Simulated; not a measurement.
# How long does CCSD(T) take for C3H2O?

C3H2O has 6 atoms, and is taken here as neutral and with spin multiplicity 1. A run at the CCSD(T)/cc-pVTZ level (148 basis functions) took 88 s, on 1 thread of an Intel Xeon at 2.5 GHz (Skylake/Cascade Lake). Every run below took under five minutes.

Neighbour distances: C–O 1.18 Å, C–C 1.18 Å, C–H 1.10 to 1.28 Å. Single points, computed with an electronic-structure code. Settings: cc-pVTZ (148 functions). Each run used 1 thread of an Intel Xeon at 2.5 GHz (Skylake/Cascade Lake).

| Method | Energy (hartree) | Correlation energy (hartree) | Wall time | Notes |
| --- | --- | --- | --- | --- |
| PBE-D3(BJ) | −190.28902 | – | 12 s |  |
| B97M-V | −190.47954 | – | 21 s |  |
| BHLYP | −190.34945 | – | 10 s |  |
| PBE0-D4 | −190.25916 | – | 9.3 s |  |
| MP2 | −190.05363 | −0.73082 | 32 s | 4 frozen orbitals |
| CCSD(T) | −190.12404 | −0.80123 | 88 s | 4 frozen orbitals |

No ratio to PBE-D3(BJ) is drawn for the higher levels, since the runs differ in settings. MP2 gives 91 % of the correlation energy of CCSD(T). The T1 diagnostic reaches 0.074, so coupled cluster is less dependable here than usual. A busy host probably lengthened several of these runs.

The CCSD(T) run was launched with `dft run run.yaml --threads 1 --pin off --max-ram 2610MiB --events-out events.jsonl --progress --plain --runs-dir runs`.

Each time is the wall time of a single run on a shared host, where other jobs can slow it. The program was a development build of December 2026, and later builds may differ in speed. Unless noted, its times include a search for a lower state from other starts. The results hold for the settings shown, and need not be converged.
